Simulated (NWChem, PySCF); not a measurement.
# C2H2BrO: results and run times by method

C2H2BrO (SMILES C=C([O-])Br) has 6 atoms, and is taken here with a charge of −1 and with spin multiplicity 1.

Neighbour distances: C–Br 2.29 Å, C–O 1.20 Å, C–C 1.32 Å, C–H 1.07 to 1.08 Å. Single points with forces, run with NWChem 7.3.0. Settings: def2-SVP (84 functions). Each one ran with 1 thread of an AMD EPYC 9R45 (Zen 5).

| Method | Energy (hartree) | HOMO–LUMO gap (eV) | Wall time |
| --- | --- | --- | --- |
| HF | −2723.74973 | 12.76 | 11 s |
| PBE0 | −2725.93232 | 6.07 | 15 s |

No cost ratio is given, since the runs differ in settings.

The geometry is the same as above. Single point, computed with PySCF 2.14.0. Settings: pcseg-0 (53 functions), CCSD(T) (12 frozen orbitals). Result: energy −2720.95177 hartree, correlation energy −0.37292 hartree.

The CCSD(T)/pcseg-0 run was launched with `OMP_NUM_THREADS=1 python calc.py`.

Times are wall-clock times, each measured once on a shared host, where other jobs can slow it. The results hold for the settings shown, and need not be converged.
